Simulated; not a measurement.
# How long does r²SCAN take for CH3AlBFO?

CH3AlBFO (SMILES C=B[O][AlH][F]) has 8 atoms, and is taken here as neutral and with spin multiplicity 1. A run at the r²SCAN-D4/def2-SVP level (89 basis functions) finished in 2.2 s, on 1 thread of an Intel Xeon Platinum 8259CL (Cascade Lake). Every run below took under ten seconds.

Neighbour distances include: Al–F 1.64 Å, Al–O 1.66 Å, B–O 1.30 Å, B–C 1.39 Å. Single points, computed with an electronic-structure code. Each run used 1 thread of an Intel Xeon Platinum 8259CL (Cascade Lake).
- r²SCAN-D4 (def2-SVP, 89 functions; no search from other starts): 2.2 s; energy −481.96330 hartree, HOMO–LUMO gap 3.50 eV
- HF (STO-3G, 32 functions): 0.28 s; energy −474.48966 hartree

No cost ratio is given, since the runs differ in settings.

The r²SCAN-D4/def2-SVP run was launched with `dft run input.yaml --threads 1 --pin off --max-ram 2610MiB --events-out events.jsonl --progress --plain --runs-dir runs`.

Each time is the wall time of a single run on a shared host, where other jobs can slow it. The program was a development build of December 2026, and later builds may differ in speed. Unless noted, its times include a search for a lower state from other starts. The results hold for the settings shown, and need not be converged.
